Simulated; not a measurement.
# What PBE and HSE06 cost for Si12O24F

The system is a supercell of composition Si12O24F. A run at the HSE06 level (37 atoms, 1×1×1 shifted k mesh) needed 53 s, on one NVIDIA H100 GPU and 2 threads of an AMD EPYC 7R13 (Zen 3). Every run below took under a minute.

Cell: 37 atoms, edges of 7.454, 7.454 and 10.042 Å, angles of 70.3°, 70.3° and 71.4°, 13.00 Å³ per atom. Single points with forces, computed with an electronic-structure code. Settings: spin-polarised; total moment held. Each one ran with one NVIDIA H100 GPU and 2 threads of an AMD EPYC 7R13 (Zen 3).

| Method | Basis | k mesh | Gap (eV) | Largest force (eV/Å) | Net moment (μB) | Wall time |
| --- | --- | --- | --- | --- | --- | --- |
| LDA | PAW (an earlier set), 420 eV | 1×1×1 shifted | 0.36 | 0.432 | 1.00 | 24 s |
| PBE | PAW (an earlier set), 420 eV | 2×2×2 shifted | 0.41 | 0.054 | 1.00 | 19 s |
| r²SCAN | PAW (an earlier set), 500 eV | 1×1×1 shifted | 0.79 | 0.649 | 1.00 | 11 s |
| HSE06 | PAW (an earlier set), 420 eV | 1×1×1 shifted | 1.99 | 1.347 | 1.00 | 53 s |

No ratio to PBE is drawn for r²SCAN or HSE06, since the runs differ in settings. From LDA to HSE06 the gap goes from 0.36 to 1.99 eV.

Times are wall-clock times, each measured once on a shared host, where other jobs can slow it. Other jobs may have used the GPU too. The times of the program are those of a development build of December 2026. With spin, its times can include a search for a lower state. Gaps lie between the cell's highest filled and lowest empty level on the k mesh. The 1×1×1 mesh is coarse, and a denser one would cost more. Results belong to these settings; their convergence is not shown here.
